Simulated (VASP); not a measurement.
# Al at 3 levels of theory: results, times and hardware

The system is a crystal of composition Al. A run at the r²SCAN level (4 atoms, 6×6×4 k mesh) took 2.4 min in VASP, with 1 MPI rank on an Intel Xeon Platinum 8259CL (Cascade Lake). Every run below took under five minutes.

Cell: 4 atoms, space group Cmce, edges of 5.325, 5.325 and 4.237 Å, angles of 90°, 90° and 145°, 17.23 Å³ per atom. Single points with forces and stress, computed with VASP 6.6.1. Settings: a 6×6×4 k mesh; no spin polarisation.

| Method | Basis | Gap (eV) | Pressure (GPa) | Largest force (eV/Å) | Wall time | Hardware |
| --- | --- | --- | --- | --- | --- | --- |
| PBE | PAW (Al), 500 eV | none | 46.9 | 7.658 | 32 s | 1 MPI rank, Intel Xeon Platinum 8488C (Sapphire Rapids) |
| PBEsol | PAW (Al), 500 eV | none | 45.2 | 7.633 | 34 s | 1 MPI rank, AMD EPYC (Zen 5) |
| r²SCAN | PAW (Al), 520 eV | none | 46.7 | 7.702 | 2.4 min | 1 MPI rank, Intel Xeon Platinum 8259CL (Cascade Lake) |

No ratio to PBE is drawn for r²SCAN, since the runs differ in hardware and settings. The forces show that the atoms are well away from equilibrium. The time of r²SCAN includes a first step with PBE, which took 27 s.

Each step of the r²SCAN run was launched with `mpirun -np 1 vasp_std > vasp.out`.

Times are wall-clock times, each measured once on a shared host, where other jobs can slow it. The results hold for the settings shown, and need not be converged.
